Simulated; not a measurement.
ZrO at 13 levels of theory: results, times and hardware

ZrO has 2 atoms, and is taken here with a charge of +1 and with spin multiplicity 6, which need not be its ground state. A run at the CCSDT(Q)/def2-TZVPP level (87 basis functions) finished in 31 s, on one NVIDIA H100 GPU and 2 threads of an AMD EPYC 7R13 (Zen 3). Every run below took under five minutes.

Neighbour distances: Zr–O 1.92 Å. Single points, run with an electronic-structure code. Settings: core potential.

Method    Basis                       Energy (hartree)  Correlation energy (hartree)  Wall time  Hardware                                            Notes
BLYP      def2-QZVPP (138 functions)  −121.67641        –                             8.0 s      1 × NVIDIA H100 + 2 threads, AMD EPYC 7R13 (Zen 3)  unrestricted
PBE       def2-QZVPP (138 functions)  −121.64342        –                             9.0 s      1 × NVIDIA H100 + 2 threads, AMD EPYC 7R13 (Zen 3)  unrestricted
B97M-V    def2-QZVPP (138 functions)  −121.70952        –                             26 s       1 × NVIDIA H100 + 2 threads, AMD EPYC 7R13 (Zen 3)  unrestricted
r²SCAN    def2-QZVPP (138 functions)  −121.71321        –                             9.5 s      1 × NVIDIA H100 + 2 threads, AMD EPYC 7R13 (Zen 3)  unrestricted
HF        def2-QZVPP (138 functions)  −121.00939        –                             12 s       1 thread, AMD EPYC 7R13 (Zen 3)                     unrestricted
B3LYP     def2-QZVPP (138 functions)  −121.73321        –                             9.0 s      1 × NVIDIA H100 + 2 threads, AMD EPYC 7R13 (Zen 3)  unrestricted
PBE0      def2-QZVPP (138 functions)  −121.63753        –                             18 s       1 × NVIDIA H100 + 2 threads, AMD EPYC 7R13 (Zen 3)  unrestricted
ωB97M-V   def2-QZVPP (138 functions)  −121.61866        –                             19 s       1 × NVIDIA H100 + 2 threads, AMD EPYC 7R13 (Zen 3)  unrestricted
B2PLYP    def2-QZVPP (138 functions)  −121.52358        –                             21 s       1 × NVIDIA H100 + 2 threads, AMD EPYC 7R13 (Zen 3)  5 frozen orbitals; unrestricted
RPA@PBE   def2-TZVPP (87 functions)   −121.33614        −0.35061                      22 s       1 thread, AMD EPYC 7R13 (Zen 3)                     5 frozen orbitals; unrestricted
CCSD(T)   def2-QZVPP (138 functions)  −121.21387        −0.20447                      26 s       1 × NVIDIA H100 + 2 threads, AMD EPYC 7R13 (Zen 3)  5 frozen orbitals; unrestricted
CCSDT(Q)  def2-TZVPP (87 functions)   −121.19445        −0.18959                      31 s       1 × NVIDIA H100 + 2 threads, AMD EPYC 7R13 (Zen 3)  5 frozen orbitals; unrestricted
CCSDTQ    def2-SVP (45 functions)     −121.02916        −0.14660                      3.6 min    1 × NVIDIA H100 + 2 threads, AMD EPYC 7R13 (Zen 3)  5 frozen orbitals; restricted open-shell

No ratio to PBE/def2-QZVPP is drawn for the higher levels, because of different hardware or settings or searches for a lower state.

The CCSDT(Q)/def2-TZVPP run was launched with:
    dft run in.yaml --threads 2 --pin off --events-out ev --progress --plain --max-ram 24576MiB --backend cuda --devices 0, --max-vram 18GiB

Each time is the wall time of a single run on a host shared with other jobs, which makes it rough. Other jobs may have used the GPU too. The program was a development build of December 2026, and later builds may differ in speed. Unless noted, its times include a search for a lower state from other starts. Results belong to these settings; their convergence is not shown here.
